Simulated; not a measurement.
# What PBE and CCSD(T) cost for CH4O2S

CH4O2S (SMILES OCSO) has 8 atoms, and is taken here as neutral and with spin multiplicity 1. A run at the CCSD(T)/def2-TZVP level (154 basis functions) took 28 s, on 2 threads of an Arm Neoverse V1. Every run below took under five minutes.

Neighbour distances include: S–O 1.72 Å, C–S 1.84 Å, C–O 1.41 Å, O–H 0.98 Å. Single points, run with an electronic-structure code. Each run used 2 threads of an Arm Neoverse V1.
- PBE0 (def2-TZVPD, 199 functions; also forces): 4.8 s; energy −588.87044 hartree, HOMO–LUMO gap 6.06 eV, dipole 2.01 D
- CCSD(T) (def2-TZVP, 154 functions; 8 frozen orbitals): 28 s; energy −588.38429 hartree, correlation energy −0.88428 hartree

No ratio is drawn from the two times, since the runs differ in settings.

Neighbour distances at the start include: S–O 1.67 Å, C–S 1.83 Å, C–O 1.38 Å, O–H 0.96 to 0.97 Å. Geometry optimisations, run with an electronic-structure code. Settings: def2-SVP (80 functions).
- PBE-D4: 68 s on 1 thread of an Intel Xeon at 2.5 GHz (Skylake/Cascade Lake); energy −588.46274 hartree, dipole 0.72 D
- HF: 5.0 s on 1 thread of an AMD EPYC 9R45 (Zen 5); energy −587.12768 hartree, dipole 0.77 D

No ratio is drawn from the two times, since the runs differ in hardware.

The CCSD(T)/def2-TZVP run was launched with `dft run input.yaml --threads 2 --pin off --max-ram 4350MiB --events-out events.jsonl --progress --plain --runs-dir runs`.

Times are wall-clock times, each measured once on a shared host, where other jobs can slow it. The program was a development build of December 2026, and later builds may differ in speed. Unless noted, its times include a search for a lower state from other starts. Results belong to these settings; their convergence is not shown here.
